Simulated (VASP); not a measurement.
# Ti2CS at 4 levels of theory: results, times and hardware

The system is a crystal of composition Ti2CS. A run at the PBE0 level (8 atoms, 4×4×1 k mesh) took 2.3 h in VASP, with 1 MPI rank on an Intel Xeon Platinum 8375C (Ice Lake).

Starting cell: 8 atoms, space group P6_3/mmc, edges of 3.210, 3.210 and 11.200 Å, angles of 90°, 90° and 120°, 12.49 Å³ per atom. Relaxations of cell and atoms, computed with VASP 6.6.1. Settings: plane waves to 600 eV with PAW (C, S, Ti_sv); a 15×15×4 k mesh; no spin polarisation.
- PBE: 15 min with 2 MPI ranks on an Intel Xeon Platinum 8259CL (Cascade Lake); relaxed volume 12.50 Å³/atom, no gap
- PBEsol: 13 min with 2 MPI ranks on an Intel Xeon Platinum 8375C (Ice Lake); relaxed volume 12.10 Å³/atom, no gap
- r²SCAN: 62 min with 2 MPI ranks on an Intel Xeon Platinum 8375C (Ice Lake); relaxed volume 12.49 Å³/atom, no gap

No ratio to PBE is drawn for r²SCAN, since the runs differ in hardware. The cell relaxes to 12.49 Å³ per atom with r²SCAN, against 12.10 with PBEsol.

Another cell: 8 atoms, space group P6_3/mmc, edges of 3.247, 3.247 and 11.331 Å, angles of 90°, 90° and 60°, 12.94 Å³ per atom. Single point with forces, stress and fields on a grid, run with VASP 6.6.1. Settings: plane waves to 520 eV with PAW (C, S, Ti_sv); a 4×4×1 k mesh; no spin polarisation. PBE0 took 2.3 h with 1 MPI rank on an Intel Xeon Platinum 8375C (Ice Lake). Result: gap 0.83 eV, pressure −11.2 GPa, largest force 0.294 eV/Å.

The time of PBE0 includes a first step with PBE, which took 44 s.

Each step of the PBE0 run was launched with `mpirun -np 1 vasp_std > vasp.out`.

Each time is the wall time of a single run on a shared host, where other jobs can slow it. Gaps are read on the k mesh, which can miss the band edges. The results hold for the settings shown, and need not be converged.
